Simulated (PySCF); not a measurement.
# C4H5NO2: results and run times by method

C4H5NO2 (SMILES C=NC=CC(=O)O) has 12 atoms, and is taken here as neutral and with spin multiplicity 1. A TDDFT calculation at the HSE06/def2-TZVP level (247 basis functions) took 58 s in PySCF, on 1 thread of an Arm Neoverse N1. Every run below took under a minute.

Neighbour distances include: C–O 1.21 to 1.35 Å, C–N 1.25 to 1.34 Å, C–C 1.35 to 1.45 Å, O–H 0.97 Å. TDDFT calculation with polarisability, run with PySCF 2.14.0 (with in-house routines). Settings: def2-TZVP (247 functions); density fitting; continuum solvent, dimethylsulfoxide. HSE06 (3 singlets and 5 triplets; Tamm–Dancoff) took 58 s on 1 thread of an Arm Neoverse N1. Result: lowest singlet excitation 4.29 eV, HOMO–LUMO gap 4.71 eV.

The geometry is the same as above. NMR calculation with field gradients, computed with PySCF 2.14.0 (with in-house routines). Settings: 6-31G-J (104 functions); density fitting. CAM-B3LYP took 22 s on 1 thread of an Arm Neoverse N1. Result: mean C shielding 47.6 ppm, mean H shielding 26.14 ppm, HOMO–LUMO gap 7.80 eV.

Each time is the wall time of a single run on a host shared with other jobs, which makes it rough. The results hold for the settings shown, and need not be converged.
